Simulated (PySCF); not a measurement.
# C6H12F2O2Si: results and run times by method

C6H12F2O2Si (SMILES CC[SiH]1OCCC(C(F)F)O1) has 23 atoms, and is taken here as neutral and with spin multiplicity 1. An NMR calculation at the B3LYP/6-31G* level (182 basis functions) finished in 37 s in PySCF, on 1 thread of an Arm Neoverse V1. Every run below took under five minutes.

Neighbour distances include: Si–O 1.63 to 1.65 Å, Si–C 1.88 Å, C–F 1.35 to 1.36 Å, C–O 1.39 to 1.40 Å. NMR calculations, run with PySCF 2.14.0 (with in-house routines). Settings: 6-31G* (182 functions); density fitting. Hardware for each run: 1 thread of an Arm Neoverse V1.
- B97-D: 59 s; mean C shielding 141.3 ppm, mean H shielding 29.64 ppm, HOMO–LUMO gap 6.88 eV
- B3LYP: 37 s; mean C shielding 142.5 ppm, mean H shielding 29.67 ppm, HOMO–LUMO gap 8.67 eV

At the same numerical settings on the same kind of machine, B3LYP took about 0.62 times as long as B97-D. A ratio under one can come from fewer iterations or a quieter host.

Each time is the wall time of a single run on a shared host, where other jobs can slow it. Results belong to these settings; their convergence is not shown here.
